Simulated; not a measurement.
SiN3H3F at 2 levels of theory: results, times and hardware

SiN3H3F (SMILES [NH][Si](F)=NN) has 8 atoms, and is taken here as neutral and with spin multiplicity 2. A run at the r²SCAN-D4/def2-SVP level (89 basis functions) needed 1.3 s, on 2 threads of an Intel Xeon 6975P-C (Granite Rapids). Every run below took under ten seconds.

Neighbour distances: Si–F 1.63 Å, Si–N 1.61 to 1.68 Å, N–N 1.32 Å, N–H 1.01 to 1.02 Å. Single points, computed with an electronic-structure code. Settings: unrestricted. Each one ran with 2 threads of an Intel Xeon 6975P-C (Granite Rapids).

Method     Basis                    Energy (hartree)  Wall time  Notes
r²SCAN-D4  def2-SVP (89 functions)  −554.92362        1.3 s      no search from other starts
HF         STO-3G (32 functions)    −546.49458        0.20 s

No ratio is drawn from the two times, since the runs differ in settings. ⟨S²⟩ of the unrestricted determinant reaches 1.16, against 0.75 for a pure spin state.

The r²SCAN-D4/def2-SVP run was launched with:
    dft run input.yaml --threads 2 --pin off --max-ram 4350MiB --events-out events.jsonl --progress --plain --runs-dir runs

Each time is the wall time of a single run on a shared host, where other jobs can slow it. The program was a development build of December 2026, and later builds may differ in speed. Unless noted, its times include a search for a lower state from other starts. The results hold for the settings shown, and need not be converged.
